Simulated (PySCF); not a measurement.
# The cost of calculations on C6H3ClF2

C6H3ClF2 (SMILES Fc1ccc(Cl)c(F)c1) has 12 atoms, and is taken here as neutral and with spin multiplicity 1. An NMR calculation at the PBE0/pcSseg-1 level (175 basis functions) took 21 s in PySCF, on 1 thread of an Arm Neoverse V1. Every run below took under a minute.

Neighbour distances: C–Cl 1.72 Å, C–F 1.34 Å, C–C 1.38 to 1.39 Å, C–H 1.08 Å. NMR calculations with field gradients, run with PySCF 2.14.0 (with in-house routines). Settings: pcSseg-1 (175 functions); density fitting. Each one ran with 1 thread of an Arm Neoverse V1.
- LC-ωPBE (continuum solvent, acetone): 25 s; mean C shielding 46.5 ppm, mean H shielding 23.94 ppm, HOMO–LUMO gap 11.04 eV
- PBE0: 21 s; mean C shielding 47.8 ppm, mean H shielding 24.39 ppm, HOMO–LUMO gap 6.35 eV
- WP04: 21 s; mean C shielding 34.1 ppm, mean H shielding 24.90 ppm, HOMO–LUMO gap 5.44 eV

No ratio to LC-ωPBE is drawn for PBE0 or WP04, since the runs differ in settings.

Times are wall-clock times, each measured once on a shared host, where other jobs can slow it. Results belong to these settings; their convergence is not shown here.
